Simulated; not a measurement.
# What PBE and HSE06 cost for Si7AsO16

The system is a supercell of composition Si7AsO16 with a charge of −1 per cell. A run at the HSE06 level (24 atoms, 1×1×1 shifted k mesh) finished in 19 s, on 8 threads of an Arm Neoverse N1, building on an earlier run. Every run below took under a minute.

Cell: 24 atoms, edges of 8.726, 8.726 and 7.186 Å, angles of 65.7°, 65.7° and 48.6°, 15.27 Å³ per atom. Single points with forces, run with an electronic-structure code. Settings: a 1×1×1 shifted k mesh; no spin polarisation. Hardware for each run: 8 threads of an Arm Neoverse N1.

| Method | Basis | Gap (eV) | Largest force (eV/Å) | Wall time | Notes |
| --- | --- | --- | --- | --- | --- |
| PBE | PAW (an earlier set), 550 eV | 3.94 | 0.037 | 3.9 s |  |
| r²SCAN | PAW (an earlier set), 500 eV | 4.27 | 0.475 | 5.0 s |  |
| HSE06 | PAW (an earlier set), 420 eV | 5.22 | 0.692 | 19 s | started from an earlier run; also populations and analysis of states |

No ratio to PBE is drawn for r²SCAN or HSE06, since the runs differ in settings.

The HSE06 run was launched with `dft run input.yaml --threads 8 --pin off --max-ram 19783MiB --backend cpu --events-out ev --progress --plain --runs-dir out`.

Each time is the wall time of a single run on a host shared with other jobs, which makes it rough. The program was a development build of December 2026, and later builds may differ in speed. Gaps lie between the cell's highest filled and lowest empty level on the k mesh. The 1×1×1 mesh is coarse, and a denser one would cost more. The results hold for the settings shown, and need not be converged.
